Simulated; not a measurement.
# GeH5SF: results and run times by method

GeH5SF has 8 atoms, and is taken here as neutral and with spin multiplicity 1. A geometry optimisation at the B3LYP/def2-SVP level (89 basis functions) finished in 31 s, on 2 threads of an Arm Neoverse N1. Every run below took under a minute.

Neighbour distances at the start: Ge–F 1.72 Å, Ge–H 1.53 to 1.54 Å, S–H 1.35 to 1.38 Å. No bond of normal length joins GeH3F and H2S, which come within 2.12 Å. Geometry optimisation, run with an electronic-structure code. Settings: def2-SVP (89 functions). B3LYP took 31 s on 2 threads of an Arm Neoverse N1. Result: energy −2577.66090 hartree, dipole 2.26 D.

Neighbour distances at the start: Ge–F 1.73 Å, Ge–H 1.54 to 1.55 Å, S–H 1.36 to 1.38 Å. No bond of normal length joins GeH3F and H2S, which come within 2.12 Å. Geometry optimisation, computed with an electronic-structure code. Settings: def2-SVP (89 functions). PBE took 9.2 s on 2 threads of an Arm Neoverse V2. Result: energy −2576.99471 hartree, dipole 2.12 D.

The B3LYP run was launched with `dft run input.yaml --threads 2 --pin off --max-ram 3072MiB --backend cpu --events-out ev --progress --plain --runs-dir out`.

Times are wall-clock times, each measured once on a host shared with other jobs, which makes it rough. The times of the program are those of a development build of December 2026. Unless noted, its times include a search for a lower state from other starts. Results belong to these settings; their convergence is not shown here.
